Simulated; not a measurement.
# GeSiH4S2 at 12 levels of theory: results, times and hardware

GeSiH4S2 (SMILES [SiH3][GeH]1[S][S]1) has 8 atoms, and is taken here as neutral and with spin multiplicity 1. A run at the CCSD(T)/def2-TZVPP level (230 basis functions) finished in 72 s, on 4 threads of an Intel Xeon Platinum 8559C (Emerald Rapids). Every run below took under five minutes.

Neighbour distances include: Ge–S 2.20 Å, Ge–Si 2.37 Å, S–S 2.14 Å, Ge–H 1.53 Å. Single points, computed with an electronic-structure code. Each one ran with 4 threads of an Intel Xeon Platinum 8559C (Emerald Rapids).

| Method | Basis | Energy (hartree) | Correlation energy (hartree) | HOMO–LUMO gap (eV) | Dipole (D) | Wall time | Notes |
| --- | --- | --- | --- | --- | --- | --- | --- |
| BLYP-D4 | def2-TZVPP (230 functions) | −3165.40763 | – | 2.68 | – | 2.0 s |  |
| revPBE-D4 | def2-TZVPP (230 functions) | −3165.00591 | – | 2.72 | – | 1.9 s |  |
| B97M-V | def2-TZVPP (230 functions) | −3164.68269 | – | 3.24 | – | 6.0 s |  |
| r²SCAN-D4 | def2-TZVPP (230 functions) | −3165.25889 | – | 3.05 | 2.98 | 4.2 s | also forces |
| HF | 6-31G (74 functions) | −3161.17275 | – | – | 4.94 | 2.2 s | also forces |
| HSE06-D4 | def2-TZVPP (230 functions) | −3164.67194 | – | 4.01 | – | 4.3 s |  |
| PBE0-D4 | def2-TZVPP (230 functions) | −3164.69301 | – | 4.79 | – | 3.8 s |  |
| ωB97X-V | def2-TZVPP (230 functions) | −3164.98526 | – | 9.12 | – | 9.5 s |  |
| PBE-QIDH | def2-TZVPP (230 functions) | −3164.09831 | – | – | – | 4.7 s | 24 frozen orbitals |
| MP2 | def2-QZVPP (419 functions) | −3162.84571 | −1.02649 | – | – | 17 s | 24 frozen orbitals |
| RPA@PBE | def2-TZVPP (230 functions) | −3162.89002 | −1.21661 | – | – | 3.3 s | 24 frozen orbitals |
| CCSD(T) | def2-TZVPP (230 functions) | −3162.55113 | −0.80493 | – | – | 72 s | 24 frozen orbitals |

At the same numerical settings on the same kind of machine, PBE-QIDH/def2-TZVPP took about 2.3 times as long as BLYP-D4/def2-TZVPP, RPA@PBE/def2-TZVPP about 1.6 times and CCSD(T)/def2-TZVPP about 36 times. No ratio to BLYP-D4/def2-TZVPP is drawn for r²SCAN-D4/def2-TZVPP or MP2/def2-QZVPP, since the runs differ in settings.

The CCSD(T)/def2-TZVPP run was launched with `dft run in.yaml --threads 4 --pin off --events-out ev --progress --plain --max-ram 10444MiB`.

Each time is the wall time of a single run on a host shared with other jobs, which makes it rough. The program was a development build of December 2026, and later builds may differ in speed. Unless noted, its times include a search for a lower state from other starts. Results belong to these settings; their convergence is not shown here.
